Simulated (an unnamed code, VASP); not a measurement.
# Timings for CdO: PBE, HSE06 and more

The system is a slab of composition CdO. A run at the HSE06 level (2 atoms, 6×6×1 k mesh) needed 48 s in the unnamed code, on one NVIDIA H100 GPU and 2 threads of an AMD EPYC 7R13 (Zen 3).

Cell: 2 atoms, edges of 3.633, 3.633 and 24.600 Å, angles of 90°, 90° and 120°. Single points with forces and stress, run with the unnamed code. Settings: no spin polarisation.

| Method | Basis | k mesh | Gap (eV) | Wall time | Hardware | Notes |
| --- | --- | --- | --- | --- | --- | --- |
| PBE | PAW, 420 eV | 12×12×1 | 0.79 | 7.1 s | 2 threads, AMD EPYC 7R13 (Zen 3) | also bands on a path |
| r²SCAN | PAW, 500 eV | 6×6×1 | 1.12 | 5.7 s | 4 threads, Arm Neoverse N1 |  |
| HF | PAW, 420 eV | 6×6×1 | 8.71 | 41 s | 1 × NVIDIA H100 + 2 threads, AMD EPYC 7R13 (Zen 3) | also bands on a path |
| HSE06 | PAW, 420 eV | 6×6×1 | 2.06 | 48 s | 1 × NVIDIA H100 + 2 threads, AMD EPYC 7R13 (Zen 3) | also bands on a path |
| PBE0 | PAW, 420 eV | 6×6×1 | 2.76 | 49 s | 1 × NVIDIA H100 + 2 threads, AMD EPYC 7R13 (Zen 3) | also bands on a path and fields on a grid |

No ratio to PBE is drawn for r²SCAN, HSE06 or PBE0, since the runs differ in hardware and settings.

Another structure of this composition, at the start: 2 atoms, edges of 3.665, 3.665 and 24.600 Å, angles of 90°, 90° and 120°. Relaxations of the atoms and part of the cell, computed with the unnamed code. Further output: fields on a grid. Settings: a 12×12×1 k mesh; no spin polarisation. Each run used one NVIDIA H100 GPU and 2 threads of an AMD EPYC 7R13 (Zen 3).

| Method | Basis | Gap (eV) | Wall time |
| --- | --- | --- | --- |
| PBEsol | PAW, 420 eV | 0.76 | 24 s |
| r²SCAN | PAW, 500 eV | 1.13 | 42 s |

No ratio is drawn from the two times, since the runs differ in settings.

Cell: 2 atoms, edges of 3.633, 3.633 and 24.600 Å, angles of 90°, 90° and 120°. Single points with forces and stress, run with VASP 6.6.1. Settings: a 6×6×1 k mesh; no spin polarisation.

| Method | Basis | Gap (eV) |
| --- | --- | --- |
| PBE | PAW (Cd, O), 520 eV | 0.79 |
| r²SCAN | PAW (Cd, O), 580 eV | 1.12 |
| HSE06 | PAW (Cd, O), 520 eV | 2.06 |

From PBE to HSE06 the gap goes from 0.79 to 2.06 eV.

The starting cell is the same as just above. Relaxation of the atoms and part of the cell, run with the unnamed code. Further output: fields on a grid. Settings: plane waves to 420 eV with PAW; a 6×6×1 k mesh; no spin polarisation. HSE06 took 66 s on one NVIDIA H100 GPU and 2 threads of an AMD EPYC 7R13 (Zen 3). Result: gap 2.06 eV.

Each step of the HSE06 (VASP) run was launched with `mpirun -np 1 vasp_std > vasp.out`.

Each time is the wall time of a single run on a shared host, where other jobs can slow it. Other jobs may have used the GPU too. The times of the unnamed code are those of a development build of December 2026. Gaps lie between the cell's highest filled and lowest empty level on the k mesh. Results belong to these settings; their convergence is not shown here.
